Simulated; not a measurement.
# Timings for BaMg2N2: PBEsol and r²SCAN

The system is a crystal of composition BaMg2N2. A relaxation of cell and atoms at the r²SCAN level (10 atoms, 6×6×6 k mesh) finished in 2.2 min, on 1 thread of an Arm Neoverse V2. Every run below took under five minutes.

Starting cell: 10 atoms, space group I4/mcm, edges of 6.288 Å, angles of 113.6°, 113.6° and 101.6°, 18.87 Å³ per atom. Relaxations of cell and atoms, run with an electronic-structure code. Settings: a 6×6×6 k mesh; no spin polarisation.
- PBEsol (plane waves to 420 eV with PAW): 28 s on 2 threads of an AMD EPYC 9R45 (Zen 5); relaxed volume 17.47 Å³/atom, gap 1.29 eV
- r²SCAN (plane waves to 500 eV with PAW): 2.2 min on 1 thread of an Arm Neoverse V2; relaxed volume 18.12 Å³/atom, gap 1.65 eV

No cost ratio is given, since the runs differ in hardware and settings.

The r²SCAN run was launched with `dft run input.yaml --threads 1 --pin off --max-ram 2560MiB --backend cpu --events-out ev --progress --plain --runs-dir out`.

Each time is the wall time of a single run on a shared host, where other jobs can slow it. The times of the program are those of a development build of December 2026. Gaps are read on the k mesh, which can miss the band edges. The results hold for the settings shown, and need not be converged.
